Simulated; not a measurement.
# GaNSO at 3 levels of theory: results, times and hardware

GaNSO (SMILES O=[N+]1[S+]=[Ga-2]1) has 4 atoms, and is taken here as neutral and with spin multiplicity 1. A run at the CCSD(T)/def2-TZVPP level (152 basis functions) took 65 s, on 1 thread of an Intel Xeon at 2.5 GHz (Skylake/Cascade Lake). Every run below took under five minutes.

Neighbour distances: Ga–S 2.50 Å, Ga–N 2.14 Å, N–S 1.66 Å, N–O 1.22 Å. Single points, run with an electronic-structure code. Each run used 1 thread of an Intel Xeon at 2.5 GHz (Skylake/Cascade Lake).

| Method | Basis | Energy (hartree) | Wall time | Notes |
| --- | --- | --- | --- | --- |
| r²SCAN-D4 | def2-SVP (78 functions) | −2452.40888 | 3.6 s | no search from other starts |
| HF | STO-3G (37 functions) | −2421.52737 | 4.2 s |  |

No cost ratio is given, since the runs differ in settings.

Another geometry was used too. Neighbour distances: Ga–S 2.49 Å, Ga–N 2.20 Å, N–S 1.73 Å, N–O 1.19 Å. Single point, run with an electronic-structure code. Settings: def2-TZVPP (152 functions). CCSD(T) (16 frozen orbitals) took 65 s on 1 thread of an Intel Xeon at 2.5 GHz (Skylake/Cascade Lake). Result: energy −2450.94754 hartree, correlation energy −0.86204 hartree.

The CCSD(T)/def2-TZVPP run was launched with `dft run input.yaml --threads 1 --pin off --max-ram 2610MiB --events-out events.jsonl --progress --plain --runs-dir runs`.

Each time is the wall time of a single run on a shared host, where other jobs can slow it. The times of the program are those of a development build of December 2026. Unless noted, its times include a search for a lower state from other starts. Results belong to these settings; their convergence is not shown here.
